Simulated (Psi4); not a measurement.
# Timings for HSO3: SVWN5, MP2 and more

HSO3 (SMILES O=[SH](=O)[O-]) has 5 atoms, and is taken here with a charge of −1 and with spin multiplicity 3, which need not be its ground state. A run at the MP2/6-311+G** level (102 basis functions) needed 11 s in Psi4, on 1 thread of an Intel Xeon Platinum 8488C (Sapphire Rapids). Every run below took under a minute.

Neighbour distances: S–O 1.46 Å, S–H 1.45 Å. Single points, run with Psi4 1.11. Settings: 6-311+G** (102 functions); unrestricted.

| Method | Energy (hartree) | Correlation energy (hartree) | Wall time | Hardware | Notes |
| --- | --- | --- | --- | --- | --- |
| SVWN5 | −621.43876 | – | 17 s | 1 thread, Intel Xeon 6975P-C (Granite Rapids) | also forces |
| HF | −622.50213 | – | 6.9 s | 1 thread, Intel Xeon Platinum 8488C (Sapphire Rapids) |  |
| MP2 | −623.27224 | −0.77011 | 11 s | 1 thread, Intel Xeon Platinum 8488C (Sapphire Rapids) | 8 frozen orbitals |

No ratio to SVWN5 is drawn for MP2, since the runs differ in hardware and settings. The highest filled level lies above zero in at least one run, where the extra charge is then held only by the finite basis.

The MP2 run was launched with `psi4 calc.in calc.out -n 1`.

Times are wall-clock times, each measured once on a host shared with other jobs, which makes it rough. The results hold for the settings shown, and need not be converged.
